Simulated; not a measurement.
The cost of calculations on CuNH3Br3

CuNH3Br3 has 8 atoms, and is taken here as neutral and with spin multiplicity 3, which need not be its ground state. A run at the B3LYP-D4/def2-TZVPD level (283 basis functions) needed 42 s, on 4 threads of an Arm Neoverse V2, building on an earlier run. Every run below took under a minute.

Neighbour distances: Cu–Br 2.38 to 2.47 Å, Cu–N 2.07 Å, N–H 1.02 to 1.03 Å. Single points, run with an electronic-structure code. Settings: def2-TZVPD (283 functions); unrestricted; no search from other starts. Each run used 4 threads of an Arm Neoverse V2.

Method    Energy (hartree)  Wall time  Notes
PBE-D4    −9418.21540       35 s       started from an earlier run
B3LYP-D4  −9419.81580       42 s       started from an earlier run
PBE0-D4   −9418.46501       40 s

No ratio to PBE-D4 is drawn for B3LYP-D4 or PBE0-D4, because of different settings or a start from an earlier run.

The B3LYP-D4 run was launched with:
    dft run in.yaml --threads 4 --pin off --events-out ev --progress --plain --max-ram 4787MiB

Times are wall-clock times, each measured once on a shared host, where other jobs can slow it. The times of the program are those of a development build of December 2026. Results belong to these settings; their convergence is not shown here.
